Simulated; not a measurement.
Ru2S3 at 2 levels of theory: results, times and hardware

The system is a crystal of composition Ru2S3. A run at the r²SCAN level (5 atoms, 12×12×4 k mesh) needed 31 s, on 1 thread of an Arm Neoverse V1. Every run below took under five minutes.

Cell: 5 atoms, space group P-3m1, edges of 3.451, 3.451 and 9.242 Å, angles of 90°, 90° and 120°, 19.07 Å³ per atom. Single points with forces and stress, run with an electronic-structure code. Settings: a 12×12×4 k mesh; no spin polarisation. Each one ran with 1 thread of an Arm Neoverse V1.

Method  Basis        Gap (eV)  Pressure (GPa)  Largest force (eV/Å)  Wall time  Notes
PBE     PAW, 420 eV  none      0.0             0.001                 86 s       also bands on a path, DOS, Bader charges, populations and fields on a grid
r²SCAN  PAW, 500 eV  none      −1.7            0.157                 31 s

No cost ratio is given, since the runs differ in settings.

The r²SCAN run was launched with:
    dft run input.yaml --threads 1 --pin off --max-ram 2560MiB --backend cpu --events-out ev --progress --plain --runs-dir out

Each time is the wall time of a single run on a shared host, where other jobs can slow it. The program was a development build of December 2026, and later builds may differ in speed. Results belong to these settings; their convergence is not shown here.
